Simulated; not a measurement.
# The cost of calculations on CH7NSi2

CH7NSi2 has 11 atoms, and is taken here as neutral and with spin multiplicity 1. A run at the CCSD(T)/def2-TZVPP level (244 basis functions) finished in 8.8 min, on 2 threads of an Arm Neoverse V2. Every run below took under ten minutes.

Neighbour distances include: Si–Si 2.57 Å, Si–N 1.73 Å, Si–C 1.89 Å, Si–H 1.49 Å. Single points, run with an electronic-structure code. Each one ran with 2 threads of an Arm Neoverse V2.

| Method | Basis | Energy (hartree) | Correlation energy (hartree) | HOMO–LUMO gap (eV) | Dipole (D) | Wall time | Notes |
| --- | --- | --- | --- | --- | --- | --- | --- |
| BLYP-D4 | def2-TZVPP (244 functions) | −676.12180 | – | 5.03 | – | 3.7 s |  |
| revPBE-D4 | def2-TZVPP (244 functions) | −676.03126 | – | 5.07 | – | 3.4 s |  |
| B97M-V | def2-TZVPP (244 functions) | −676.00791 | – | 5.60 | – | 17 s |  |
| r²SCAN-D4 | def2-TZVPP (244 functions) | −676.05403 | – | 5.69 | 0.37 | 9.0 s | also forces |
| CAM-B3LYP-D4 | def2-TZVPP (244 functions) | −676.13225 | – | 9.46 | – | 6.0 s |  |
| HSE06-D4 | def2-TZVPP (244 functions) | −675.78970 | – | 6.38 | – | 5.5 s |  |
| PBE0-D4 | def2-TZVPP (244 functions) | −675.80910 | – | 7.15 | – | 5.5 s |  |
| B2PLYP | def2-TZVPP (244 functions) | −675.83552 | – | – | – | 9.0 s | 12 frozen orbitals |
| MP2 | def2-QZVPP (464 functions) | −675.06587 | −0.67061 | – | – | 35 s | 12 frozen orbitals |
| RPA@PBE | def2-TZVPP (244 functions) | −675.41148 | −1.09212 | – | – | 9.0 s | 12 frozen orbitals |
| CCSD(T) | def2-TZVPP (244 functions) | −675.07150 | −0.69937 | – | – | 8.8 min | 12 frozen orbitals |

On like hardware and at like settings, B2PLYP/def2-TZVPP took about 2.5 times as long as BLYP-D4/def2-TZVPP, RPA@PBE/def2-TZVPP about 2.5 times and CCSD(T)/def2-TZVPP about 140 times. No ratio to BLYP-D4/def2-TZVPP is drawn for r²SCAN-D4/def2-TZVPP or MP2/def2-QZVPP, since the runs differ in settings.

The CCSD(T)/def2-TZVPP run was launched with `dft run in.yaml --threads 2 --pin off --events-out ev --progress --plain --max-ram 4352MiB`.

Times are wall-clock times, each measured once on a shared host, where other jobs can slow it. The program was a development build of December 2026, and later builds may differ in speed. Unless noted, its times include a search for a lower state from other starts. The results hold for the settings shown, and need not be converged.
